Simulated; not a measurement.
# Timings for Ga16AlN15: PBE, HSE06 and more

The system is a supercell of composition Ga16AlN15 with a charge of −2 per cell. A run at the HSE06 level (32 atoms, 1×1×1 shifted k mesh) finished in 40 s, on 8 threads of an Arm Neoverse V1, building on an earlier run. Every run below took under a minute.

Cell: 32 atoms, edges of 6.437, 6.437 and 10.487 Å, angles of 90°, 90° and 120°, 11.76 Å³ per atom. Single points with forces, computed with an electronic-structure code. Settings: a 1×1×1 shifted k mesh; no spin polarisation. Each run used 8 threads of an Arm Neoverse V1.

| Method | Basis | Gap (eV) | Largest force (eV/Å) | Wall time | Notes |
| --- | --- | --- | --- | --- | --- |
| LDA | PAW (an earlier set), 420 eV | 1.56 | 0.107 | 3.4 s |  |
| PBE | PAW (an earlier set), 550 eV | 1.62 | 0.013 | 4.7 s |  |
| r²SCAN | PAW (an earlier set), 500 eV | 1.92 | 0.189 | 6.0 s |  |
| HSE06 | PAW (an earlier set), 420 eV | 2.71 | 0.120 | 40 s | started from an earlier run; also populations and analysis of states |

No ratio to PBE is drawn for r²SCAN or HSE06, since the runs differ in settings. From LDA to HSE06 the gap goes from 1.56 to 2.71 eV. At one k point in this cell, the results of HSE06 may be off.

The HSE06 run was launched with `dft run input.yaml --threads 8 --pin off --max-ram 18841MiB --backend cpu --events-out ev --progress --plain --runs-dir out`.

Times are wall-clock times, each measured once on a shared host, where other jobs can slow it. The times of the program are those of a development build of December 2026. Gaps lie between the cell's highest filled and lowest empty level on the k mesh. The 1×1×1 mesh is coarse, and a denser one would cost more. Results belong to these settings; their convergence is not shown here.
